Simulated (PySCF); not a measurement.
What B97-D and PBE0 cost for C6H8

C6H8 (SMILES C=C1CC(=C)C1) has 14 atoms, and is taken here as neutral and with spin multiplicity 1. An NMR calculation at the PBE0/pcSseg-1 level (142 basis functions) needed 12 s in PySCF, on 1 thread of an AMD EPYC 7B13 (Zen 3).

Neighbour distances: C–C 1.32 to 1.51 Å, C–H 1.08 to 1.09 Å. The geometry need not be a minimum. NMR calculations, computed with PySCF 2.14.0 (with in-house routines). Settings: pcSseg-1 (142 functions); density fitting. Each one ran with 1 thread of an AMD EPYC 7B13 (Zen 3).

Method  Mean C shielding (ppm)  Mean H shielding (ppm)  HOMO–LUMO gap (eV)  Wall time
B97-D   82.0                    27.46                   4.62                19 s
PBE0    83.9                    27.29                   6.64                12 s

At the same numerical settings on the same kind of machine, PBE0 took about 0.60 times as long as B97-D. A ratio under one can come from fewer iterations or a quieter host.

Times are wall-clock times, each measured once on a host shared with other jobs, which makes it rough. Results belong to these settings; their convergence is not shown here.
